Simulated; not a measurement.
# How long does r²SCAN take for CH5F2MoNO2?

CH5F2MoNO2 has 12 atoms, and is taken here as neutral and with spin multiplicity 3, which need not be its ground state. A run at the r²SCAN-D4/def2-SVP level (140 basis functions) needed 4.2 s, on 2 threads of an Intel Xeon 6975P-C (Granite Rapids). Every run below took under ten seconds.

Neighbour distances include: Mo–F 1.82 Å, Mo–O 1.67 to 1.76 Å, Mo–N 1.81 Å, C–N 1.37 Å. No bond of normal length joins CH4FMoNO2 and HF, which come within 1.34 Å. Single points, computed with an electronic-structure code. Settings: unrestricted. Each one ran with 2 threads of an Intel Xeon 6975P-C (Granite Rapids).
- r²SCAN-D4 (def2-SVP, 140 functions; no search from other starts; core potential): 4.2 s; energy −513.71528 hartree
- HF (STO-3G, 62 functions): 5.7 s; energy −4373.74602 hartree

No ratio is drawn from the two times, since the runs differ in settings. ⟨S²⟩ of the unrestricted determinant reaches 2.32, against 2.00 for a pure spin state.

The r²SCAN-D4/def2-SVP run was launched with `dft run input.yaml --threads 2 --pin off --max-ram 6090MiB --events-out events.jsonl --progress --plain --runs-dir runs`.

Each time is the wall time of a single run on a shared host, where other jobs can slow it. The program was a development build of December 2026, and later builds may differ in speed. Unless noted, its times include a search for a lower state from other starts. Results belong to these settings; their convergence is not shown here.
